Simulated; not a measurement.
# The cost of calculations on C4H3P

C4H3P (SMILES C#CP=C=C) has 8 atoms, and is taken here as neutral and with spin multiplicity 1. A run at the r²SCAN-D4/def2-SVP level (89 basis functions) finished in 3.3 s, on 1 thread of an Intel Xeon at 2.5 GHz (Skylake/Cascade Lake). Every run below took under ten seconds.

Neighbour distances: C–P 1.64 to 1.77 Å, C–C 1.20 to 1.29 Å, C–H 1.05 to 1.08 Å. Single points, run with an electronic-structure code. Each one ran with 1 thread of an Intel Xeon at 2.5 GHz (Skylake/Cascade Lake).

| Method | Basis | Energy (hartree) | Wall time | Notes |
| --- | --- | --- | --- | --- |
| r²SCAN-D4 | def2-SVP (89 functions) | −495.09561 | 3.3 s | no search from other starts |
| HF | STO-3G (32 functions) | −488.08360 | 0.51 s |  |

No cost ratio is given, since the runs differ in settings.

The r²SCAN-D4/def2-SVP run was launched with `dft run input.yaml --threads 1 --pin off --max-ram 2610MiB --events-out events.jsonl --progress --plain --runs-dir runs`.

Times are wall-clock times, each measured once on a shared host, where other jobs can slow it. The program was a development build of December 2026, and later builds may differ in speed. Unless noted, its times include a search for a lower state from other starts. The results hold for the settings shown, and need not be converged.
